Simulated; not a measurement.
What PBE and r²SCAN cost for Ca3Y

The system is a crystal of composition Ca3Y. A relaxation of cell and atoms at the r²SCAN level (4 atoms, 12×12×12 k mesh) needed 2.7 min, on 1 thread of a virtual AMD Turin (Zen 5). Every run below took under five minutes.

Starting cell: 4 atoms, space group I4/mmm, edges of 6.660 Å, angles of 132.3°, 132.3° and 69.8°, 39.65 Å³ per atom. Relaxations of cell and atoms, computed with an electronic-structure code. Settings: a 12×12×12 k mesh; no spin polarisation.

Method  Basis        Relaxed volume (Å³/atom)  Gap (eV)  Wall time  Hardware                                       Notes
PBE     PAW, 420 eV  39.31                     none      97 s       1 thread, Intel Xeon 6975P-C (Granite Rapids)  also fields on a grid
r²SCAN  PAW, 500 eV  40.24                     none      2.7 min    1 thread, virtual AMD Turin (Zen 5)

No cost ratio is given, since the runs differ in hardware and settings.

The r²SCAN run was launched with:
    dft run input.yaml --threads 1 --pin off --max-ram 3072MiB --backend cpu --events-out ev --progress --plain --runs-dir out

Each time is the wall time of a single run on a shared host, where other jobs can slow it. The program was a development build of December 2026, and later builds may differ in speed. The results hold for the settings shown, and need not be converged.
